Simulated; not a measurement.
# PtB at 11 levels of theory: results, times and hardware

PtB has 2 atoms, and is taken here with a charge of +1 and with spin multiplicity 1. A run at the CCSDT(Q)/def2-TZVPP level (87 basis functions) took 11 s, on one NVIDIA H100 GPU and 2 threads of an AMD EPYC 7R13 (Zen 3). Every run below took under a minute.

Neighbour distances: Pt–B 1.76 Å. Single points, run with an electronic-structure code. Settings: def2-TZVPP (87 functions); core potential.

| Method | Energy (hartree) | Correlation energy (hartree) | Wall time | Hardware | Notes |
| --- | --- | --- | --- | --- | --- |
| PBE | −143.82071 | – | 3.8 s | 1 thread, AMD EPYC 7R13 (Zen 3) | unrestricted |
| revPBE | −143.90424 | – | 3.9 s | 1 thread, AMD EPYC 7R13 (Zen 3) | unrestricted |
| r²SCAN | −143.84271 | – | 19 s | 1 thread, AMD EPYC 7R13 (Zen 3) | unrestricted |
| HF | −142.76099 | – | 7.0 s | 1 thread, AMD EPYC 7R13 (Zen 3) | unrestricted |
| B3LYP | −143.85526 | – | 5.5 s | 1 thread, AMD EPYC 7R13 (Zen 3) | unrestricted |
| PBE0 | −143.76355 | – | 4.4 s | 1 thread, AMD EPYC 7R13 (Zen 3) | unrestricted |
| ωB97M-V | −143.71385 | – | 17 s | 1 thread, AMD EPYC 7R13 (Zen 3) | unrestricted |
| B2PLYP | −143.58369 | – | 11 s | 1 thread, AMD EPYC 7R13 (Zen 3) | 5 frozen orbitals; unrestricted |
| RPA@PBE | −143.33867 | −0.62048 | 7.0 s | 1 thread, AMD EPYC 7R13 (Zen 3) | 5 frozen orbitals; unrestricted |
| CCSD(T) | −143.18988 | −0.42888 | 17 s | 1 × NVIDIA H100 + 2 threads, AMD EPYC 7R13 (Zen 3) | 5 frozen orbitals; unrestricted |
| CCSDT(Q) | −143.19372 | −0.44169 | 11 s | 1 × NVIDIA H100 + 2 threads, AMD EPYC 7R13 (Zen 3) | 5 frozen orbitals |

No ratio to PBE is drawn for the higher levels, because of different hardware or settings or searches for a lower state. ⟨S²⟩ of the unrestricted determinant reaches 0.59, against 0.00 for a pure spin state. The T1 diagnostic reaches 0.081, so coupled cluster is less dependable here than usual.

The CCSDT(Q) run was launched with `dft run in.yaml --threads 2 --pin off --events-out ev --progress --plain --max-ram 24576MiB --backend cuda --devices 0, --max-vram 18GiB`.

Times are wall-clock times, each measured once on a host shared with other jobs, which makes it rough. Other jobs may have used the GPU too. The times of the program are those of a development build of December 2026. Unless noted, its times include a search for a lower state from other starts. The results hold for the settings shown, and need not be converged.
